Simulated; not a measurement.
# The cost of calculations on BaGaH5

The system is a crystal of composition BaGaH5. A run at the r²SCAN level (14 atoms, 6×6×4 k mesh) needed 48 s, on 1 thread of an Intel Xeon 6975P-C (Granite Rapids). Every run below took under a minute.

Cell: 14 atoms, space group P2_1, edges of 5.014, 4.587 and 8.626 Å, angles of 90°, 90.2° and 90°, 14.17 Å³ per atom. Single points with forces, stress, populations and field gradients, computed with an electronic-structure code. Settings: a 6×6×4 k mesh; no spin polarisation. Each run used 1 thread of an Intel Xeon 6975P-C (Granite Rapids).

| Method | Basis | Gap (eV) | Pressure (GPa) | Largest force (eV/Å) | Wall time |
| --- | --- | --- | --- | --- | --- |
| PBE | PAW, 550 eV | 3.16 | 0.1 | 0.009 | 39 s |
| r²SCAN | PAW, 500 eV | 3.58 | −0.9 | 0.217 | 48 s |

No ratio is drawn from the two times, since the runs differ in settings.

The r²SCAN run was launched with `dft run input.yaml --threads 1 --pin off --max-ram 2560MiB --backend cpu --events-out ev --progress --plain --runs-dir out`.

Each time is the wall time of a single run on a shared host, where other jobs can slow it. The times of the program are those of a development build of December 2026. Gaps are read on the k mesh, which can miss the band edges. The results hold for the settings shown, and need not be converged.
